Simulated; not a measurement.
# Timings for NbMo3Te2: PBE and r²SCAN

The system is a crystal of composition NbMo3Te2. A run at the r²SCAN level (6 atoms, 10×10×4 k mesh) took 36 s, on 1 thread of an Intel Xeon 6975P-C (Granite Rapids). Every run below took under five minutes.

Cell: 6 atoms, space group P4mm, edges of 3.312, 3.312 and 11.447 Å, angles of 90°, 20.93 Å³ per atom. Single points with forces and stress, run with an electronic-structure code. Settings: a 10×10×4 k mesh; no spin polarisation. Each run used 1 thread of an Intel Xeon 6975P-C (Granite Rapids).
- PBE (plane waves to 420 eV with PAW; also bands on a path, DOS, Bader charges, populations and fields on a grid): 90 s; no gap, pressure 0.0 GPa, largest force 0.004 eV/Å
- r²SCAN (plane waves to 500 eV with PAW): 36 s; no gap, pressure −1.5 GPa, largest force 0.204 eV/Å

No cost ratio is given, since the runs differ in settings.

The r²SCAN run was launched with `dft run input.yaml --threads 1 --pin off --max-ram 2560MiB --backend cpu --events-out ev --progress --plain --runs-dir out`.

Each time is the wall time of a single run on a shared host, where other jobs can slow it. The times of the program are those of a development build of December 2026. The results hold for the settings shown, and need not be converged.
